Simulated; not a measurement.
# BGeNHCl2: results and run times by method

BGeNHCl2 (SMILES ClB(Cl)[NH][Ge]) has 6 atoms, and is taken here as neutral and with spin multiplicity 2. A run at the CCSD(T)/def2-SVP level (101 basis functions) finished in 32 s, on 2 threads of an Intel Xeon Platinum 8259CL (Cascade Lake). Every run below took under a minute.

Neighbour distances: Ge–N 1.87 Å, B–Cl 1.76 to 1.77 Å, B–N 1.42 Å, N–H 1.02 Å. Single points, run with an electronic-structure code. Settings: unrestricted. Each run used 2 threads of an Intel Xeon Platinum 8259CL (Cascade Lake).

| Method | Basis | Energy (hartree) | Correlation energy (hartree) | Dipole (D) | Wall time | Notes |
| --- | --- | --- | --- | --- | --- | --- |
| PBE0 | def2-TZVPD (229 functions) | −3077.11234 | – | 1.97 | 32 s | also forces |
| MP2 | def2-TZVPP (208 functions) | −3075.14425 | −0.88154 | – | 29 s | 21 frozen orbitals |
| CCSD(T) | def2-SVP (101 functions) | −3074.34867 | −0.75309 | – | 32 s | 21 frozen orbitals |

No ratio to PBE0/def2-TZVPD is drawn for MP2/def2-TZVPP or CCSD(T)/def2-SVP, since the runs differ in settings.

The CCSD(T)/def2-SVP run was launched with `dft run input.yaml --threads 2 --pin off --max-ram 4350MiB --events-out events.jsonl --progress --plain --runs-dir runs`.

Times are wall-clock times, each measured once on a shared host, where other jobs can slow it. The times of the program are those of a development build of December 2026. Unless noted, its times include a search for a lower state from other starts. Results belong to these settings; their convergence is not shown here.
